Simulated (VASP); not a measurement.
# What PBEsol and r²SCAN cost for PaBr2

The system is a crystal of composition PaBr2. A run at the r²SCAN level (3 atoms, 12×12×4 k mesh) needed 89 min in VASP, with 1 MPI rank on an AMD EPYC (Zen 5).

Cell: 3 atoms, space group P-3m1, edges of 3.553, 3.553 and 12.495 Å, angles of 90°, 90° and 120°, 45.53 Å³ per atom. Single points with forces, stress and populations, computed with VASP 6.6.1. Settings: a 12×12×4 k mesh; spin-polarised. Hardware for each run: 1 MPI rank on an AMD EPYC (Zen 5).
- PBEsol (plane waves to 500 eV with PAW (Br, Pa)): 8.1 min; no gap, largest force 0.364 eV/Å
- RPBE (plane waves to 500 eV with PAW (Br, Pa)): 11 min; no gap, largest force 0.172 eV/Å
- r²SCAN (plane waves to 800 eV with PAW (Br, Pa)): 89 min; no gap, largest force 0.021 eV/Å

No ratio to PBEsol is drawn for r²SCAN, since the runs differ in settings. The time of r²SCAN includes a first step with PBE, which took 27 min.

Each step of the r²SCAN run was launched with `mpirun -np 1 vasp_std > vasp.out`.

Times are wall-clock times, each measured once on a host shared with other jobs, which makes it rough. Results belong to these settings; their convergence is not shown here.
